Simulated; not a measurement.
# How long does CCSD(T) take for C3H7FSn?

C3H7FSn (SMILES C[CH](C)[Sn][F]) has 12 atoms, and is taken here as neutral and with spin multiplicity 1. A run at the CCSD(T)/def2-TZVPP level (272 basis functions) finished in 6.8 min, on 4 threads of an Arm Neoverse V2. Every run below took under ten minutes.

Neighbour distances: Sn–F 1.96 Å, Sn–C 2.20 Å, C–C 1.52 Å, C–H 1.09 to 1.10 Å. Single points, computed with an electronic-structure code. Settings: core potential. Each one ran with 4 threads of an Arm Neoverse V2.

| Method | Basis | Energy (hartree) | Correlation energy (hartree) | HOMO–LUMO gap (eV) | Dipole (D) | Wall time | Notes |
| --- | --- | --- | --- | --- | --- | --- | --- |
| BLYP-D4 | def2-TZVPP (272 functions) | −432.69642 | – | 1.82 | – | 2.7 s |  |
| revPBE-D4 | def2-TZVPP (272 functions) | −432.80578 | – | 1.96 | – | 2.6 s |  |
| B97M-V | def2-TZVPP (272 functions) | −432.76543 | – | 2.09 | – | 12 s |  |
| r²SCAN-D4 | def2-TZVPP (272 functions) | −432.76510 | – | 2.20 | 2.61 | 6.0 s | also forces |
| BHLYP-D4 | def2-TZVPP (272 functions) | −432.62592 | – | 5.27 | – | 3.7 s |  |
| HSE06 | def2-TZVPP (272 functions) | −432.54631 | – | – | – | 3.2 s |  |
| PBE0-D4 | def2-TZVPP (272 functions) | −432.56824 | – | 3.64 | – | 3.3 s |  |
| B2PLYP | def2-TZVPP (272 functions) | −432.42440 | – | – | – | 7.0 s | 8 frozen orbitals |
| MP2 | def2-QZVPP (520 functions) | −431.96110 | −1.36492 | – | – | 32 s | 8 frozen orbitals |
| RPA@PBE | def2-TZVPP (272 functions) | −432.21909 | −1.69974 | – | – | 10 s | 8 frozen orbitals |
| CCSD(T) | def2-TZVPP (272 functions) | −431.74251 | −1.15908 | – | – | 6.8 min | 8 frozen orbitals |

On like hardware and at like settings, B2PLYP/def2-TZVPP took about 2.6 times as long as BLYP-D4/def2-TZVPP, RPA@PBE/def2-TZVPP about 3.8 times and CCSD(T)/def2-TZVPP about 150 times. No ratio to BLYP-D4/def2-TZVPP is drawn for r²SCAN-D4/def2-TZVPP or MP2/def2-QZVPP, since the runs differ in settings.

The CCSD(T)/def2-TZVPP run was launched with `dft run in.yaml --threads 4 --pin off --events-out ev --progress --plain --max-ram 10444MiB`.

Each time is the wall time of a single run on a shared host, where other jobs can slow it. The times of the program are those of a development build of December 2026. Unless noted, its times include a search for a lower state from other starts. Results belong to these settings; their convergence is not shown here.
